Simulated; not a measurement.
# CH4BFGe at 2 levels of theory: results, times and hardware

CH4BFGe (SMILES FB[CH2][GeH]) has 8 atoms, and is taken here as neutral and with spin multiplicity 3, which need not be its ground state. A run at the PBE0/def2-TZVPD level (204 basis functions) finished in 9.3 s, on 2 threads of an Arm Neoverse V2. Every run below took under ten seconds.

Neighbour distances include: Ge–C 2.01 Å, B–F 1.34 Å, B–C 1.54 Å, Ge–H 1.61 Å. Single point, run with an electronic-structure code. Settings: def2-TZVPD (204 functions); unrestricted. PBE0 took 9.3 s on 2 threads of an Arm Neoverse V2. Result: energy −2241.79200 hartree.

Another geometry was used too. Neighbour distances include: Ge–C 2.06 Å, B–F 1.34 Å, B–C 1.54 Å, Ge–H 1.63 Å. Single point, computed with an electronic-structure code. Settings: def2-SVP (94 functions); unrestricted; no search from other starts. r²SCAN-D4 took 3.3 s on 2 threads of an Arm Neoverse V2. Result: energy −2241.68866 hartree.

The PBE0/def2-TZVPD run was launched with `dft run input.yaml --threads 2 --pin off --max-ram 4350MiB --events-out events.jsonl --progress --plain --runs-dir runs`.

Times are wall-clock times, each measured once on a host shared with other jobs, which makes it rough. The times of the program are those of a development build of December 2026. Unless noted, its times include a search for a lower state from other starts. Results belong to these settings; their convergence is not shown here.
